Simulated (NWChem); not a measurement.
# CH5OSSi: results and run times by method

CH5OSSi (SMILES CS(=O)[SiH2]) has 9 atoms, and is taken here as neutral and with spin multiplicity 2. A run at the PBE0/def2-SVP level (89 basis functions) finished in 1.7 min in NWChem, on 1 thread of an Intel Xeon Platinum 8375C (Ice Lake).

Neighbour distances include: Si–S 2.25 Å, S–O 1.48 Å, C–S 1.85 Å, Si–H 1.46 Å. Single points with forces, run with NWChem 7.3.0. Settings: unrestricted.

| Method | Basis | Energy (hartree) | Dipole (D) | Wall time | Hardware |
| --- | --- | --- | --- | --- | --- |
| HF | def2-SVP (89 functions) | −801.67449 | 4.48 | 31 s | 1 thread, Intel Xeon Platinum 8375C (Ice Lake) |
| CAM-B3LYP | 6-31+G* (90 functions) | −803.84096 | 3.80 | 90 s | 1 thread, Intel Xeon 6975P-C (Granite Rapids) |
| PBE0 | def2-SVP (89 functions) | −803.21559 | 3.11 | 1.7 min | 1 thread, Intel Xeon Platinum 8375C (Ice Lake) |

No ratio to HF/def2-SVP is drawn for CAM-B3LYP/6-31+G* or PBE0/def2-SVP, since the runs differ in hardware or settings.

The PBE0/def2-SVP run was launched with `python run.py`.

Times are wall-clock times, each measured once on a host shared with other jobs, which makes it rough. The results hold for the settings shown, and need not be converged.
